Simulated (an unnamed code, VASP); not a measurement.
# RbPt2: PBE and r²SCAN

The system is a crystal of composition RbPt2. A relaxation of cell and atoms at the r²SCAN level (6 atoms, 4×4×4 k mesh) needed 39 s in the unnamed code, on 1 thread of an Intel Xeon Platinum 8559C (Emerald Rapids).

Starting cell: 6 atoms, space group Fd-3m, edges of 5.738 Å, angles of 60°, 22.27 Å³ per atom. Relaxation of cell and atoms, computed with the unnamed code. Settings: plane waves to 500 eV with PAW; a 4×4×4 k mesh; no spin polarisation. r²SCAN took 39 s on 1 thread of an Intel Xeon Platinum 8559C (Emerald Rapids). Result: relaxed volume 20.53 Å³/atom, no gap.

Starting cell: 6 atoms, space group Fd-3m, edges of 5.634 Å, angles of 60°, 21.07 Å³ per atom. Relaxation of cell and atoms, run with VASP 6.6.1. Settings: plane waves to 600 eV with PAW (Pt, Rb_sv); a 5×5×5 k mesh; no spin polarisation; PBE+U (U = 4 eV on Pt). Result: relaxed volume 20.50 Å³/atom, no gap.

The r²SCAN run was launched with `dft run input.yaml --threads 1 --pin off --max-ram 2560MiB --backend cpu --events-out ev --progress --plain --runs-dir out`.

Each time is the wall time of a single run on a shared host, where other jobs can slow it. The times of the unnamed code are those of a development build of December 2026. The results hold for the settings shown, and need not be converged.
